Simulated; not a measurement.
# PNH4: results and run times by method

PNH4 has 6 atoms, and is taken here with a charge of +1 and with spin multiplicity 2. A run at the CCSDT(Q)/cc-pVTZ level (120 basis functions) took 2.0 min, on one NVIDIA H100 GPU and 2 threads of an AMD EPYC 7R13 (Zen 3). Every run below took under five minutes.

Neighbour distances: P–N 1.75 Å, P–H 1.42 Å, N–H 1.01 Å. Single points, computed with an electronic-structure code. Settings: cc-pVTZ (120 functions); unrestricted.

| Method | Energy (hartree) | Correlation energy (hartree) | Wall time | Hardware | Notes |
| --- | --- | --- | --- | --- | --- |
| PBE | −397.98493 | – | 4.4 s | 1 × NVIDIA H100 + 2 threads, AMD EPYC 7R13 (Zen 3) |  |
| r²SCAN | −398.15510 | – | 6.5 s | 1 × NVIDIA H100 + 2 threads, AMD EPYC 7R13 (Zen 3) |  |
| HF | −397.24775 | – | 2.1 s | 1 thread, AMD EPYC 7R13 (Zen 3) |  |
| B3LYP | −398.23521 | – | 1.6 s | 1 × NVIDIA H100 + 2 threads, AMD EPYC 7R13 (Zen 3) |  |
| PBE0 | −398.01547 | – | 1.9 s | 1 × NVIDIA H100 + 2 threads, AMD EPYC 7R13 (Zen 3) |  |
| ωB97M-V | −398.15367 | – | 3.1 s | 1 × NVIDIA H100 + 2 threads, AMD EPYC 7R13 (Zen 3) |  |
| B2PLYP | −398.04021 | – | 2.2 s | 1 × NVIDIA H100 + 2 threads, AMD EPYC 7R13 (Zen 3) | 6 frozen orbitals |
| RPA@PBE | −397.84149 | −0.62435 | 2.6 s | 1 × NVIDIA H100 + 2 threads, AMD EPYC 7R13 (Zen 3) | 6 frozen orbitals |
| CCSD(T) | −397.64096 | −0.39319 | 2.2 s | 1 × NVIDIA H100 + 2 threads, AMD EPYC 7R13 (Zen 3) | 6 frozen orbitals |
| CCSDT(Q) | −397.64309 | −0.39533 | 2.0 min | 1 × NVIDIA H100 + 2 threads, AMD EPYC 7R13 (Zen 3) | 6 frozen orbitals |

No ratio to PBE is drawn for the higher levels, because of searches for a lower state. CCSDT(Q) lies 2.13 millihartree below CCSD(T). A busy host probably lengthened the runs of PBE and r²SCAN.

The CCSDT(Q) run was launched with `dft run in.yaml --threads 2 --pin off --events-out ev --progress --plain --max-ram 15360MiB --backend cuda --devices 0, --max-vram 18GiB`.

Each time is the wall time of a single run on a host shared with other jobs, which makes it rough. Other jobs may have used the GPU too. The program was a development build of December 2026, and later builds may differ in speed. Unless noted, its times include a search for a lower state from other starts. The results hold for the settings shown, and need not be converged.
